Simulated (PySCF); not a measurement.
# C5H6F2S at 3 levels of theory: results, times and hardware

C5H6F2S (SMILES FC1CCC(F)C1=S) has 14 atoms, and is taken here as neutral and with spin multiplicity 1. An NMR calculation at the PBE0/6-31++G** level (184 basis functions) needed 24 s in PySCF, on 1 thread of an Arm Neoverse V1. Every run below took under a minute.

Neighbour distances: C–S 1.61 Å, C–F 1.37 to 1.38 Å, C–C 1.51 to 1.53 Å, C–H 1.09 to 1.10 Å. NMR calculations, run with PySCF 2.14.0 (with in-house routines). Settings: density fitting. Hardware for each run: 1 thread of an Arm Neoverse V1.

| Method | Basis | Mean C shielding (ppm) | Mean H shielding (ppm) | HOMO–LUMO gap (eV) | Wall time | Notes |
| --- | --- | --- | --- | --- | --- | --- |
| OLYP | 6-311G** (188 functions) | 78.4 | 28.47 | 1.97 | 19 s | continuum solvent, acetonitrile |
| PW91 | pcSseg-1 (173 functions) | 68.3 | 28.07 | 1.85 | 17 s | continuum solvent, chloroform |
| PBE0 | 6-31++G** (184 functions) | 93.9 | 28.41 | 3.87 | 24 s |  |

No ratio to OLYP/6-311G** is drawn for PBE0/6-31++G**, since the runs differ in settings.

Each time is the wall time of a single run on a host shared with other jobs, which makes it rough. The results hold for the settings shown, and need not be converged.
